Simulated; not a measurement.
# What HF and B3LYP cost for C2H4F2O

C2H4F2O (SMILES FCOCF) has 9 atoms, and is taken here as neutral and with spin multiplicity 3, which need not be its ground state. A run at the B3LYP/6-31G* level (83 basis functions) finished in 86 s, on 1 thread of an Arm Neoverse V2.

Neighbour distances: C–F 1.38 Å, C–O 1.38 Å, C–H 1.09 Å. Single points, computed with an electronic-structure code. Settings: unrestricted. Hardware for each run: 1 thread of an Arm Neoverse V2.

| Method | Basis | Energy (hartree) | Wall time |
| --- | --- | --- | --- |
| HF | 3-21G (53 functions) | −349.46190 | 4.5 s |
| B3LYP | 6-31G* (83 functions) | −353.14378 | 86 s |

No ratio is drawn from the two times, since the runs differ in settings.

The B3LYP/6-31G* run was launched with `dft run in.yaml --threads 1 --pin off --max-ram 2610MiB --events-out events.jsonl --progress --plain --runs-dir runs`.

Times are wall-clock times, each measured once on a host shared with other jobs, which makes it rough. The program was a development build of December 2026, and later builds may differ in speed. Unless noted, its times include a search for a lower state from other starts. Results belong to these settings; their convergence is not shown here.
